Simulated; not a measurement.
# The cost of calculations on C11H14Hf

C11H14Hf has 26 atoms, and is taken here with a charge of +1 and with spin multiplicity 2. A run at the PBE0-D4/def2-TZVP level (465 basis functions) needed 3.6 s, on one NVIDIA H100 GPU and 2 threads of an AMD EPYC 7R13 (Zen 3), building on an earlier run. Every run below took under ten seconds.

Neighbour distances: Hf–C 2.31 to 2.53 Å, C–C 1.42 to 1.44 Å, Hf–H 1.83 to 2.49 Å, C–H 1.10 to 1.12 Å. Single points, computed with an electronic-structure code. Settings: def2-TZVP (465 functions); unrestricted; no search from other starts; density fitting; core potential; started from an earlier run. Each one ran with one NVIDIA H100 GPU and 2 threads of an AMD EPYC 7R13 (Zen 3).
- PBE-D4: 3.9 s; energy −475.00089 hartree
- PBE0-D4: 3.6 s; energy −475.01763 hartree

No cost ratio is given, because of a start from an earlier run.

The PBE0-D4 run was launched with `dft run in.yaml --threads 2 --pin off --events-out ev --progress --plain --max-ram 22528MiB --backend cuda --devices 0, --max-vram 18GiB`.

Times are wall-clock times, each measured once on a host shared with other jobs, which makes it rough. Other jobs may have used the GPU too. The times of the program are those of a development build of December 2026. Results belong to these settings; their convergence is not shown here.
